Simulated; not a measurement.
# What PBE and CCSD(T) cost for AlBSiH4O

AlBSiH4O has 8 atoms, and is taken here as neutral and with spin multiplicity 1. A run at the CCSD(T)/def2-TZVPP level (202 basis functions) took 59 s, on 2 threads of an Arm Neoverse V1.

Neighbour distances include: Al–Si 2.74 Å, Al–O 1.60 Å, B–Si 1.87 Å, Al–B 2.17 Å. Single points, computed with an electronic-structure code. Settings: def2-TZVPP (202 functions). Hardware for each run: 2 threads of an Arm Neoverse V1.

| Method | Energy (hartree) | Correlation energy (hartree) | HOMO–LUMO gap (eV) | Wall time | Notes |
| --- | --- | --- | --- | --- | --- |
| PBE-D4 | −634.02134 | – | – | 2.5 s |  |
| r²SCAN-D4 | −634.31243 | – | – | 5.0 s |  |
| B3LYP-D4 | −634.47742 | – | – | 3.0 s |  |
| PBE0-D4 | −634.06389 | – | 4.04 | 3.5 s |  |
| ωB97M-V | −634.33415 | – | – | 10 s |  |
| CCSD(T) | −633.33156 | −0.62118 | – | 59 s | 12 frozen orbitals |

On like hardware and at like settings, r²SCAN-D4 took about 2.0 times as long as PBE-D4, ωB97M-V about 4.0 times and CCSD(T) about 23 times.

The CCSD(T) run was launched with `dft run in.yaml --threads 2 --pin off --events-out ev --progress --plain --max-ram 4352MiB`.

Times are wall-clock times, each measured once on a host shared with other jobs, which makes it rough. The times of the program are those of a development build of December 2026. Unless noted, its times include a search for a lower state from other starts. Results belong to these settings; their convergence is not shown here.
